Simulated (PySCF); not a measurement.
# Timings for C6H6O3: B97-2 and B3LYP

C6H6O3 (SMILES O=C(O)C#CC1COC1) has 15 atoms, and is taken here as neutral and with spin multiplicity 1. A run at the B3LYP/def2-SVP level (156 basis functions) finished in 12 s in PySCF, on 1 thread of an Intel Xeon Platinum 8488C (Sapphire Rapids). Every run below took under a minute.

Neighbour distances: C–O 1.20 to 1.43 Å, C–C 1.20 to 1.54 Å, O–H 0.97 Å, C–H 1.09 Å. NMR calculation, computed with PySCF 2.14.0 (with in-house routines). Settings: pcSseg-1 (183 functions); density fitting; continuum solvent, benzene. B97-2 took 30 s on 1 thread of an Intel Xeon Platinum 8488C (Sapphire Rapids). Result: mean C shielding 100.4 ppm, mean H shielding 26.64 ppm, HOMO–LUMO gap 5.85 eV.

The geometry is the same as above. Single point, run with PySCF 2.14.0 (with in-house routines). Settings: def2-SVP (156 functions); density fitting; continuum solvent, benzene. B3LYP took 12 s on 1 thread of an Intel Xeon Platinum 8488C (Sapphire Rapids). Result: energy −457.48564 hartree, HOMO–LUMO gap 5.78 eV, dipole 0.77 D.

Each time is the wall time of a single run on a host shared with other jobs, which makes it rough. Results belong to these settings; their convergence is not shown here.
